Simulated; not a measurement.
The cost of calculations on Ti3Cl3

Ti3Cl3 has 6 atoms, and is taken here with a charge of +1 and with spin multiplicity 1. A run at the PBE0-D4/def2-TZVP level (246 basis functions) finished in 42 s, on 4 threads of an Arm Neoverse V2. Every run below took under a minute.

Neighbour distances: Ti–Ti 1.96 to 2.58 Å, Ti–Cl 2.24 to 2.63 Å. Single points, computed with an electronic-structure code. Settings: def2-TZVP (246 functions); no search from other starts. Each run used 4 threads of an Arm Neoverse V2.

Method     Energy (hartree)  HOMO–LUMO gap (eV)  Wall time  Notes
PBE-D4     −3927.69429       –                   7.5 s      started from an earlier run
r²SCAN-D4  −3928.69541       0.03                18 s       started from an earlier run
PBE0-D4    −3927.78694       1.78                42 s

No ratio to PBE-D4 is drawn for r²SCAN-D4 or PBE0-D4, because of different settings or a start from an earlier run.

The PBE0-D4 run was launched with:
    dft run in.yaml --threads 4 --pin off --events-out ev --progress --plain --max-ram 4787MiB

Times are wall-clock times, each measured once on a host shared with other jobs, which makes it rough. The times of the program are those of a development build of December 2026. Results belong to these settings; their convergence is not shown here.
